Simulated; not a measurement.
# How long does HSE06 take for BAsO4?

The system is a crystal of composition BAsO4. A run at the HSE06 level (6 atoms, 4×4×4 k mesh) finished in 56 s, on one NVIDIA H100 GPU and 2 threads of an AMD EPYC 7R13 (Zen 3). Every run below took under five minutes.

Cell: 6 atoms, space group I-4, edges of 4.654 Å, angles of 122.4°, 122.4° and 85.9°, 11.42 Å³ per atom. Single points with forces and stress, run with an electronic-structure code. Settings: no spin polarisation.

| Method | Basis | k mesh | Gap (eV) | Pressure (GPa) | Largest force (eV/Å) | Wall time | Hardware | Notes |
| --- | --- | --- | --- | --- | --- | --- | --- | --- |
| PBE | PAW, 420 eV | 8×8×8 | 4.86 | 6.6 | 0.578 | 7.2 s | 2 threads, AMD EPYC 7R13 (Zen 3) | also bands on a path |
| r²SCAN | PAW, 500 eV | 6×6×6 | 5.52 | 0.0 | 0.001 | 6.4 s | 2 threads, Arm Neoverse V2 |  |
| HSE06 | PAW, 420 eV | 4×4×4 | 6.86 | −1.0 | 0.226 | 56 s | 1 × NVIDIA H100 + 2 threads, AMD EPYC 7R13 (Zen 3) | also bands on a path and fields on a grid |
| PBE0 | PAW, 420 eV | 4×4×4 | 7.63 | −1.0 | 0.227 | 63 s | 1 × NVIDIA H100 + 2 threads, AMD EPYC 7R13 (Zen 3) | also bands on a path |
| r²SCANh | PAW, 500 eV | 4×4×4 | 6.52 | −2.1 | 0.231 | 40 s | 1 × NVIDIA H100 + 2 threads, AMD EPYC 7R13 (Zen 3) | also bands on a path |

No ratio to PBE is drawn for the higher levels, since the runs differ in hardware and settings.

Starting cell: 6 atoms, space group I-4, edges of 4.717 Å, angles of 122°, 122° and 86.6°, 11.97 Å³ per atom. Relaxations of cell and atoms, run with an electronic-structure code. Settings: an 8×8×8 k mesh; no spin polarisation. Hardware for each run: 2 threads of an AMD EPYC 7R13 (Zen 3).

| Method | Basis | Relaxed volume (Å³/atom) | Gap (eV) | Wall time |
| --- | --- | --- | --- | --- |
| PBEsol | PAW, 420 eV | 11.54 | 4.60 | 28 s |
| r²SCAN | PAW, 500 eV | 11.42 | 5.52 | 75 s |

No cost ratio is given, since the runs differ in settings.

The r²SCAN (relaxation) run was launched with `dft run input.yaml --threads 2 --pin off --max-ram 20275MiB --backend cpu --events-out ev --progress --plain --runs-dir out`.

Each time is the wall time of a single run on a host shared with other jobs, which makes it rough. Other jobs may have used the GPU too. The program was a development build of December 2026, and later builds may differ in speed. Gaps are read on the k mesh, which can miss the band edges. The results hold for the settings shown, and need not be converged.
